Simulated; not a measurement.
# The cost of calculations on H3S2O

H3S2O has 6 atoms, and is taken here with a charge of +1 and with spin multiplicity 1. A run at the CCSD(T)/def2-TZVPP level (157 basis functions) needed 22 s, on 2 threads of an Arm Neoverse V2.

Neighbour distances: S–S 1.88 Å, S–H 1.51 Å, O–H 0.97 Å. No bond of normal length joins H2O and HS2, which come within 1.40 Å. Single points, computed with an electronic-structure code. Settings: def2-TZVPP (157 functions). Each run used 2 threads of an Arm Neoverse V2.

| Method | Energy (hartree) | Correlation energy (hartree) | HOMO–LUMO gap (eV) | Wall time | Notes |
| --- | --- | --- | --- | --- | --- |
| PBE-D4 | −872.73175 | – | – | 1.4 s |  |
| r²SCAN-D4 | −873.04770 | – | – | 3.3 s |  |
| B3LYP-D4 | −873.18384 | – | – | 1.9 s |  |
| PBE0-D4 | −872.78353 | – | 2.28 | 1.8 s |  |
| ωB97M-V | −873.06761 | – | – | 6.5 s |  |
| CCSD(T) | −872.07032 | −0.66907 | – | 22 s | 11 frozen orbitals |

With matching settings and hardware, r²SCAN-D4 took about 2.3 times as long as PBE-D4, ωB97M-V about 4.5 times and CCSD(T) about 15 times.

The CCSD(T) run was launched with `dft run in.yaml --threads 2 --pin off --events-out ev --progress --plain --max-ram 4352MiB`.

Each time is the wall time of a single run on a shared host, where other jobs can slow it. The times of the program are those of a development build of December 2026. Unless noted, its times include a search for a lower state from other starts. Results belong to these settings; their convergence is not shown here.
